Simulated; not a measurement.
K2ZnS2: results and run times by method

The system is a crystal of composition K2ZnS2. A run at the r²SCAN level (10 atoms, 6×6×6 k mesh) finished in 2.3 min, on 2 threads of an Arm Neoverse N1.

Cell: 10 atoms, space group Ibam, edges of 6.169, 6.718 and 7.791 Å, angles of 115.5°, 113.3° and 90°, 26.18 Å³ per atom. Single points with forces, stress, Bader charges and fields on a grid, computed with an electronic-structure code. Settings: plane waves to 500 eV with PAW; a 6×6×6 k mesh; no spin polarisation. Each run used 2 threads of an Arm Neoverse N1.

Method  Gap (eV)  Pressure (GPa)  Largest force (eV/Å)  Wall time
PBEsol  2.61      −0.8            0.068                 1.9 min
r²SCAN  3.28      0.0             0.024                 2.3 min

No ratio is drawn from the two times, since the runs differ in settings. From PBEsol to r²SCAN the gap goes from 2.61 to 3.28 eV.

Starting cell: 10 atoms, space group Ibam, edges of 7.728 Å, angles of 129°, 71.7° and 133.2°, 25.56 Å³ per atom. Relaxation of cell and atoms, run with an electronic-structure code. Settings: plane waves to 500 eV with PAW; a 6×6×6 k mesh; no spin polarisation. r²SCAN+rVV10 took 93 s on 4 threads of an Arm Neoverse V2. Result: relaxed volume 25.63 Å³/atom, gap 3.30 eV.

The r²SCAN run was launched with:
    dft run input.yaml --threads 2 --pin off --max-ram 4096MiB --backend cpu --events-out ev --progress --plain --runs-dir out

Times are wall-clock times, each measured once on a host shared with other jobs, which makes it rough. The program was a development build of December 2026, and later builds may differ in speed. Gaps are read on the k mesh, which can miss the band edges. Results belong to these settings; their convergence is not shown here.
